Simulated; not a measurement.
# Timings for SiPH2: PBE, CCSDT(Q) and more

SiPH2 has 4 atoms, and is taken here with a charge of +1 and with spin multiplicity 1. A run at the CCSDT(Q)/cc-pVTZ level (96 basis functions) needed 7.0 s, on one NVIDIA H100 GPU and 2 threads of an AMD EPYC 7R13 (Zen 3). Every run below took under a minute.

Neighbour distances: Si–P 2.06 Å, Si–H 1.49 Å. Single points, computed with an electronic-structure code.

| Method | Basis | Energy (hartree) | Correlation energy (hartree) | Wall time | Hardware | Notes |
| --- | --- | --- | --- | --- | --- | --- |
| PBE | cc-pVTZ (96 functions) | −631.36035 | – | 6.5 s | 1 thread, AMD EPYC 7R13 (Zen 3) | unrestricted |
| revPBE | cc-pVTZ (96 functions) | −631.55089 | – | 7.5 s | 1 thread, AMD EPYC 7R13 (Zen 3) | unrestricted |
| r²SCAN | cc-pVTZ (96 functions) | −631.61588 | – | 20 s | 1 thread, AMD EPYC 7R13 (Zen 3) | unrestricted |
| HF | cc-pVTZ (96 functions) | −630.51578 | – | 5.5 s | 1 thread, AMD EPYC 7R13 (Zen 3) | unrestricted |
| B3LYP | cc-pVTZ (96 functions) | −631.71270 | – | 12 s | 1 thread, AMD EPYC 7R13 (Zen 3) | unrestricted |
| PBE0 | cc-pVTZ (96 functions) | −631.41664 | – | 8.0 s | 1 thread, AMD EPYC 7R13 (Zen 3) | unrestricted |
| ωB97M-V | cc-pVTZ (96 functions) | −631.62344 | – | 26 s | 1 thread, AMD EPYC 7R13 (Zen 3) | unrestricted |
| B2PLYP | cc-pVTZ (96 functions) | −631.42593 | – | 9.5 s | 1 thread, AMD EPYC 7R13 (Zen 3) | 10 frozen orbitals; unrestricted |
| RPA@PBE | cc-pVTZ (96 functions) | −630.90537 | −0.42514 | 8.0 s | 1 thread, AMD EPYC 7R13 (Zen 3) | 10 frozen orbitals; unrestricted |
| CCSD(T) | cc-pVTZ (96 functions) | −630.75789 | −0.26739 | 2.6 s | 1 thread, AMD EPYC 7R13 (Zen 3) | 10 frozen orbitals |
| CCSD(T) | def2-QZVPP (200 functions) | −630.78290 | −0.28229 | 28 s | 1 thread, Arm Neoverse V1 | 10 frozen orbitals |
| CCSDT | 6-31G (30 functions) | −630.48341 | −0.12573 | 0.99 s | 1 thread, Arm Neoverse V1 | 10 frozen orbitals |
| CCSDT(Q) | cc-pVTZ (96 functions) | −630.76075 | −0.27026 | 7.0 s | 1 × NVIDIA H100 + 2 threads, AMD EPYC 7R13 (Zen 3) | 10 frozen orbitals |

No ratio to PBE/cc-pVTZ is drawn for the higher levels, because of different hardware or settings or searches for a lower state. ⟨S²⟩ of the unrestricted determinant reaches 0.95, against 0.00 for a pure spin state. CCSDT(Q)/cc-pVTZ lies 2.86 millihartree below CCSD(T)/cc-pVTZ.

The CCSDT(Q)/cc-pVTZ run was launched with `dft run in.yaml --threads 2 --pin off --events-out ev --progress --plain --max-ram 15360MiB --backend cuda --devices 0, --max-vram 18GiB`.

Each time is the wall time of a single run on a shared host, where other jobs can slow it. Other jobs may have used the GPU too. The times of the program are those of a development build of December 2026. Unless noted, its times include a search for a lower state from other starts. Results belong to these settings; their convergence is not shown here.
